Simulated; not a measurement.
# Li8F8 at 8 levels of theory: results, times and hardware

Li8F8 has 16 atoms, and is taken here as neutral and with spin multiplicity 1. A run at the RPA@PBE/def2-SVP level (184 basis functions) took 7.0 s, on 4 threads of an Arm Neoverse V2, building on an earlier run. Every run below took under a minute.

Neighbour distances: Li–F 1.72 to 1.93 Å, Li–Li 2.39 to 2.54 Å. Single points, run with an electronic-structure code. Settings: no search from other starts. Hardware for each run: 4 threads of an Arm Neoverse V2.

| Method | Basis | Energy (hartree) | Correlation energy (hartree) | HOMO–LUMO gap (eV) | Wall time | Notes |
| --- | --- | --- | --- | --- | --- | --- |
| PBE-D4 | def2-SVP (184 functions) | −858.39036 | – | 5.07 | 2.9 s | started from an earlier run |
| r²SCAN-D4 | def2-TZVP (360 functions) | −859.96662 | – | 6.50 | 9.0 s | started from an earlier run |
| HF | STO-3G (80 functions) | −844.32584 | – | 13.12 | 1.0 s |  |
| HSE06-D4 | def2-TZVP (360 functions) | −859.36615 | – | 7.24 | 9.0 s | started from an earlier run |
| PBE0-D4 | def2-SVP (184 functions) | −858.42678 | – | 7.57 | 4.0 s | started from an earlier run |
| B2PLYP | def2-TZVP (360 functions) | −859.89264 | – | – | 19 s | 8 frozen orbitals; started from an earlier run |
| MP2 | def2-SVP (184 functions) | −857.16331 | −1.64955 | – | 2.8 s | 8 frozen orbitals; started from an earlier run |
| RPA@PBE | def2-SVP (184 functions) | −857.78695 | −2.36880 | – | 7.0 s | 8 frozen orbitals; started from an earlier run |

No ratio to PBE-D4/def2-SVP is drawn for the higher levels, because of different settings or a start from an earlier run.

The RPA@PBE/def2-SVP run was launched with `dft run in.yaml --threads 4 --pin off --events-out ev --progress --plain --max-ram 4787MiB`.

Each time is the wall time of a single run on a shared host, where other jobs can slow it. The program was a development build of December 2026, and later builds may differ in speed. The results hold for the settings shown, and need not be converged.
